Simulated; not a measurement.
Timings for C3H4Se: LDA, CCSD(T) and more

C3H4Se (SMILES C#C[Se]C) has 8 atoms, and is taken here as neutral and with spin multiplicity 1. A run at the CCSD(T)/def2-TZVPP level (197 basis functions) took 1.8 min, on 2 threads of an Arm Neoverse V1. Every run below took under five minutes.

Neighbour distances: C–Se 1.82 to 1.95 Å, C–C 1.21 Å, C–H 1.06 to 1.09 Å. Single points, run with an electronic-structure code. Each run used 2 threads of an Arm Neoverse V1.

Method        Basis                       Energy (hartree)  Correlation energy (hartree)  HOMO–LUMO gap (eV)  Dipole (D)  Wall time  Notes
LDA           def2-TZVPP (197 functions)  −2513.72118       –                             3.94                –           1.4 s
revPBE-D4     def2-TZVPP (197 functions)  −2518.03130       –                             4.01                –           2.4 s
B97M-V        def2-TZVPP (197 functions)  −2517.80691       –                             4.53                –           11 s
r²SCAN-D4     def2-TZVPP (197 functions)  −2518.15791       –                             4.44                1.58        5.5 s      also forces
CAM-B3LYP-D4  def2-TZVPP (197 functions)  −2518.30071       –                             8.30                –           4.1 s
HSE06-D4      def2-TZVPP (197 functions)  −2517.81098       –                             5.23                –           3.8 s
PBE0-D4       def2-TZVPP (197 functions)  −2517.81510       –                             6.00                –           3.5 s
PBE-QIDH      def2-TZVPP (197 functions)  −2517.47472       –                             –                   –           6.5 s      12 frozen orbitals
MP2           def2-QZVPP (380 functions)  −2516.87904       −1.08431                      –                   –           25 s       12 frozen orbitals
RPA@PBE       def2-TZVPP (197 functions)  −2516.88274       −1.18631                      –                   –           6.0 s      12 frozen orbitals
CCSD(T)       def2-TZVPP (197 functions)  −2516.55112       −0.80881                      –                   –           1.8 min    12 frozen orbitals

With matching settings and hardware, PBE-QIDH/def2-TZVPP took about 4.5 times as long as LDA/def2-TZVPP, RPA@PBE/def2-TZVPP about 4.1 times and CCSD(T)/def2-TZVPP about 75 times. No ratio to LDA/def2-TZVPP is drawn for r²SCAN-D4/def2-TZVPP or MP2/def2-QZVPP, since the runs differ in settings.

The CCSD(T)/def2-TZVPP run was launched with:
    dft run in.yaml --threads 2 --pin off --events-out ev --progress --plain --max-ram 4352MiB

Each time is the wall time of a single run on a shared host, where other jobs can slow it. The times of the program are those of a development build of December 2026. Unless noted, its times include a search for a lower state from other starts. Results belong to these settings; their convergence is not shown here.
